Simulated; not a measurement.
# What PBE and HSE06 cost for In32P31F

The system is a supercell of composition In32P31F. A run at the HSE06 level (64 atoms, 1×1×1 k mesh) took 66 s, on one NVIDIA H100 GPU and 2 threads of an AMD EPYC 7R13 (Zen 3). Every run below took under five minutes.

Cell: 64 atoms, edges of 11.756 Å, angles of 90°, 25.39 Å³ per atom. Single points with forces, populations and analysis of states, run with an electronic-structure code. Settings: no spin polarisation.
- PBE (plane waves to 420 eV with PAW; 1×1×1 shifted mesh; symmetry off): 6.8 s on one NVIDIA H100 GPU and 2 threads of an AMD EPYC 7R13 (Zen 3); gap 1.60 eV, largest force 0.098 eV/Å
- r²SCAN (plane waves to 500 eV with PAW; 1×1×1 shifted mesh; symmetry off; also fields on a grid): 14 s on one NVIDIA H100 GPU and 4 threads of an AMD EPYC 7R13 (Zen 3); gap 1.93 eV, largest force 0.119 eV/Å
- HSE06 (plane waves to 420 eV with PAW; 1×1×1 mesh): 66 s on one NVIDIA H100 GPU and 2 threads of an AMD EPYC 7R13 (Zen 3); gap 1.63 eV, largest force 0.233 eV/Å

No ratio to PBE is drawn for r²SCAN or HSE06, since the runs differ in hardware or settings.

The HSE06 run was launched with `dft run in.yaml --threads 2 --pin off --max-ram 20900MiB --runs-dir r --events-out ev --progress --plain --backend cuda --devices 0, --max-vram 18GiB`.

Each time is the wall time of a single run on a shared host, where other jobs can slow it. Other jobs may have used the GPU too. The program was a development build of December 2026, and later builds may differ in speed. Gaps lie between the cell's highest filled and lowest empty level on the k mesh. The results hold for the settings shown, and need not be converged.
